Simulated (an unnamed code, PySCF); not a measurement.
# C3H9PSi: results and run times by method

C3H9PSi (SMILES C=CC[SiH2]P) has 14 atoms, and is taken here as neutral and with spin multiplicity 1. A run at the CCSD(T)/def2-SVP level (123 basis functions) took 19 s in the unnamed code, on 2 threads of an Intel Xeon at 2.7 GHz.

Neighbour distances include: Si–P 2.28 Å, Si–C 1.90 Å, C–C 1.34 to 1.50 Å, P–H 1.43 Å. Single points, run with the unnamed code. Each one ran with 2 threads of an Intel Xeon at 2.7 GHz.

| Method | Basis | Energy (hartree) | Correlation energy (hartree) | Wall time | Notes |
| --- | --- | --- | --- | --- | --- |
| MP2 | def2-TZVPP (303 functions) | −749.34732 | −0.78477 | 16 s | 13 frozen orbitals |
| CCSD(T) | def2-SVP (123 functions) | −748.94608 | −0.73359 | 19 s | 13 frozen orbitals |

No ratio is drawn from the two times, since the runs differ in settings.

Another geometry was used too. Neighbour distances include: Si–P 2.24 Å, Si–C 1.91 Å, C–C 1.32 to 1.49 Å, P–H 1.38 Å. NMR calculation with fields on a grid, computed with PySCF 2.14.0 (with in-house routines). Settings: pcSseg-1 (144 functions); density fitting; PBE0. Result: mean C shielding 91.6 ppm, mean H shielding 28.23 ppm, HOMO–LUMO gap 7.38 eV.

Another geometry was used too. Neighbour distances include: Si–P 2.24 Å, Si–C 1.92 Å, C–C 1.32 to 1.49 Å, P–H 1.38 to 1.39 Å. Single point, run with the unnamed code. Settings: def2-SVP (123 functions); no search from other starts. r²SCAN-D4 took 2.8 s on 2 threads of an Intel Xeon at 2.7 GHz. Result: energy −750.14104 hartree.

The CCSD(T)/def2-SVP run was launched with `dft run input.yaml --threads 2 --pin off --max-ram 4350MiB --events-out events.jsonl --progress --plain --runs-dir runs`.

Each time is the wall time of a single run on a shared host, where other jobs can slow it. The times of the unnamed code are those of a development build of December 2026. Unless noted, its times include a search for a lower state from other starts. The results hold for the settings shown, and need not be converged.
